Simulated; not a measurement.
The cost of calculations on Be3H12O3

Be3H12O3 has 18 atoms, and is taken here as neutral and with spin multiplicity 1. A run at the CCSD(T)/def2-TZVP level (222 basis functions) finished in 3.0 min, on 4 threads of an Intel Xeon Platinum 8488C (Sapphire Rapids), building on an earlier run. Every run below took under five minutes.

Neighbour distances: Be–O 1.89 Å, O–H 0.98 Å, Be–H 1.38 Å. Single points, computed with an electronic-structure code. Settings: no search from other starts. Hardware for each run: 4 threads of an Intel Xeon Platinum 8488C (Sapphire Rapids).

Method     Basis                      Energy (hartree)  Correlation energy (hartree)  HOMO–LUMO gap (eV)  Wall time  Notes
PBE-D4     def2-TZVP (222 functions)  −276.84894        –                             4.75                1.4 s      started from an earlier run
r²SCAN-D4  def2-TZVP (222 functions)  −277.05902        –                             5.59                3.1 s      started from an earlier run; also forces
HF         6-31G (78 functions)       −275.34495        –                             13.91               0.35 s
LC-ωPBE    def2-TZVP (222 functions)  −277.04550        –                             11.82               2.0 s      started from an earlier run
PBE0-D4    def2-TZVP (222 functions)  −276.87969        –                             6.91                1.9 s      started from an earlier run
ωB97X-V    def2-TZVP (222 functions)  −277.12536        –                             11.28               6.0 s      started from an earlier run
PBE-QIDH   6-31G (78 functions)       −276.45331        –                             –                   2.4 s      3 frozen orbitals; also forces
RPA@PBE    def2-TZVP (222 functions)  −277.26982        −1.77417                      –                   3.8 s      3 frozen orbitals; started from an earlier run
CCSD(T)    def2-TZVP (222 functions)  −276.69903        −1.14507                      –                   3.0 min    3 frozen orbitals; started from an earlier run

No ratio to PBE-D4/def2-TZVP is drawn for the higher levels, because of different settings or a start from an earlier run.

The CCSD(T)/def2-TZVP run was launched with:
    dft run in.yaml --threads 4 --pin off --events-out ev --progress --plain --max-ram 4787MiB

Each time is the wall time of a single run on a shared host, where other jobs can slow it. The program was a development build of December 2026, and later builds may differ in speed. The results hold for the settings shown, and need not be converged.
